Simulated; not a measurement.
# The cost of calculations on Pb15SnTe16

The system is a periodic cell of composition Pb15SnTe16. A run at the HSE06 level (64 atoms, 1×1×1 k mesh) took 54 s, on one NVIDIA GB200 GPU and 8 threads of an Arm Neoverse V2. Every run below took under a minute.

Cell: 64 atoms, edges of 12.871 Å, angles of 90°, 33.32 Å³ per atom. Single points with forces, populations and analysis of states, run with an electronic-structure code. Settings: a 1×1×1 k mesh; no spin polarisation. Hardware for each run: one NVIDIA GB200 GPU and 8 threads of an Arm Neoverse V2.

| Method | Basis | Gap (eV) | Largest force (eV/Å) | Wall time |
| --- | --- | --- | --- | --- |
| r²SCAN | PAW, 500 eV | 0.82 | 0.082 | 5.6 s |
| HSE06 | PAW, 420 eV | 0.98 | 0.073 | 54 s |

No ratio is drawn from the two times, since the runs differ in settings.

The HSE06 run was launched with `dft run in.yaml --threads 8 --pin off --max-ram 118750MiB --runs-dir r --events-out ev --progress --plain --backend cuda --devices 0, --max-vram 170GiB`.

Times are wall-clock times, each measured once on a host shared with other jobs, which makes it rough. Other jobs may have used the GPU too. The times of the program are those of a development build of December 2026. Gaps are read on the k mesh, which can miss the band edges. The results hold for the settings shown, and need not be converged.
